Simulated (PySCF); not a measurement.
# The cost of calculations on C10H8

C10H8 (SMILES C=C1C=Cc2ccccc21) has 18 atoms, and is taken here as neutral and with spin multiplicity 1. A TDDFT calculation at the B3LYP/def2-SVPD level (264 basis functions) took 2.1 min in PySCF, on 1 thread of an Intel Xeon at 2.5 GHz. Every run below took under five minutes.

Neighbour distances: C–C 1.34 to 1.48 Å, C–H 1.09 Å. TDDFT calculation with polarisability, computed with PySCF 2.14.0 (with in-house routines). Settings: def2-SVPD (264 functions); density fitting; continuum solvent, water. B3LYP (6 singlets) took 2.1 min on 1 thread of an Intel Xeon at 2.5 GHz. Result: lowest singlet excitation 3.44 eV, HOMO–LUMO gap 4.15 eV.

The geometry is the same as above. NMR calculation, run with PySCF 2.14.0 (with in-house routines). Settings: pcSseg-1 (210 functions); density fitting; continuum solvent, water. PBE0 took 88 s on 1 thread of an Intel Xeon at 2.5 GHz. Result: mean C shielding 48.0 ppm, mean H shielding 23.97 ppm, HOMO–LUMO gap 4.54 eV.

Times are wall-clock times, each measured once on a host shared with other jobs, which makes it rough. The results hold for the settings shown, and need not be converged.
